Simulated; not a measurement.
# What LDA and CCSD(T) cost for C4H11Al

C4H11Al (SMILES [CH3][AlH][CH](C)C) has 16 atoms, and is taken here as neutral and with spin multiplicity 1. A run at the CCSD(T)/def2-TZVPP level (320 basis functions) took 8.6 min, on 4 threads of an AMD EPYC 9R14 (Zen 4). Every run below took under ten minutes.

Neighbour distances: Al–C 1.96 to 1.97 Å, C–C 1.53 Å, Al–H 1.60 Å, C–H 1.09 to 1.10 Å. Single points, run with an electronic-structure code. Hardware for each run: 4 threads of an AMD EPYC 9R14 (Zen 4).

| Method | Basis | Energy (hartree) | Correlation energy (hartree) | HOMO–LUMO gap (eV) | Dipole (D) | Wall time | Notes |
| --- | --- | --- | --- | --- | --- | --- | --- |
| LDA | def2-TZVPP (320 functions) | −398.94220 | – | 3.87 | – | 1.3 s |  |
| BLYP-D4 | def2-TZVPP (320 functions) | −401.45809 | – | 4.04 | – | 1.9 s |  |
| B97M-V | def2-TZVPP (320 functions) | −401.48745 | – | 4.48 | – | 6.5 s |  |
| r²SCAN-D4 | def2-TZVPP (320 functions) | −401.40740 | – | 4.59 | 0.65 | 3.8 s | also forces |
| HSE06-D4 | def2-TZVPP (320 functions) | −401.21125 | – | 5.26 | – | 3.1 s |  |
| PBE0-D4 | def2-TZVPP (320 functions) | −401.22868 | – | 6.02 | – | 2.8 s |  |
| ωB97X-V | def2-TZVPP (320 functions) | −401.45325 | – | 10.22 | – | 6.5 s |  |
| PBE-QIDH | def2-TZVPP (320 functions) | −401.11184 | – | – | – | 5.5 s | 9 frozen orbitals |
| MP2 | def2-QZVPP (628 functions) | −400.71381 | −0.84650 | – | – | 24 s | 9 frozen orbitals |
| RPA@PBE | def2-TZVPP (320 functions) | −401.18981 | −1.38693 | – | – | 6.0 s | 9 frozen orbitals |
| CCSD(T) | def2-TZVPP (320 functions) | −400.74336 | −0.89083 | – | – | 8.6 min | 9 frozen orbitals |

On like hardware and at like settings, PBE-QIDH/def2-TZVPP took about 4.2 times as long as LDA/def2-TZVPP, RPA@PBE/def2-TZVPP about 4.6 times and CCSD(T)/def2-TZVPP about 400 times. No ratio to LDA/def2-TZVPP is drawn for r²SCAN-D4/def2-TZVPP or MP2/def2-QZVPP, since the runs differ in settings.

The CCSD(T)/def2-TZVPP run was launched with `dft run in.yaml --threads 4 --pin off --events-out ev --progress --plain --max-ram 10444MiB`.

Each time is the wall time of a single run on a host shared with other jobs, which makes it rough. The program was a development build of December 2026, and later builds may differ in speed. Unless noted, its times include a search for a lower state from other starts. Results belong to these settings; their convergence is not shown here.
